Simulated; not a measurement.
# Cs8Pb9Br24: results and run times by method

The system is a supercell of composition Cs8Pb9Br24 with a charge of +1 per cell. A run at the HSE06 level (41 atoms, 1×1×1 shifted k mesh) needed 81 s, on one NVIDIA H100 GPU and 5 threads of an AMD EPYC 7R13 (Zen 3). Every run below took under five minutes.

Cell: 41 atoms, edges of 11.763 Å, angles of 90°, 39.70 Å³ per atom. Single points with forces, populations and analysis of states, run with an electronic-structure code. Settings: a 1×1×1 shifted k mesh; spin-polarised; symmetry off. Each one ran with one NVIDIA H100 GPU and 5 threads of an AMD EPYC 7R13 (Zen 3).
- r²SCAN (plane waves to 500 eV with PAW): 30 s; gap 0.99 eV, largest force 0.084 eV/Å, net moment 1.00 μB
- HSE06 (plane waves to 420 eV with PAW): 81 s; largest force 0.066 eV/Å

No cost ratio is given, since the runs differ in settings. At one k point in this cell, the results of HSE06 may be off.

The HSE06 run was launched with `dft run in.yaml --threads 5 --pin off --max-ram 61750MiB --runs-dir r --events-out ev --progress --plain --backend cuda --devices 0, --max-vram 37GiB`.

Each time is the wall time of a single run on a shared host, where other jobs can slow it. Other jobs may have used the GPU too. The program was a development build of December 2026, and later builds may differ in speed. With spin, its times can include a search for a lower state. Gaps lie between the cell's highest filled and lowest empty level on the k mesh. Results belong to these settings; their convergence is not shown here.
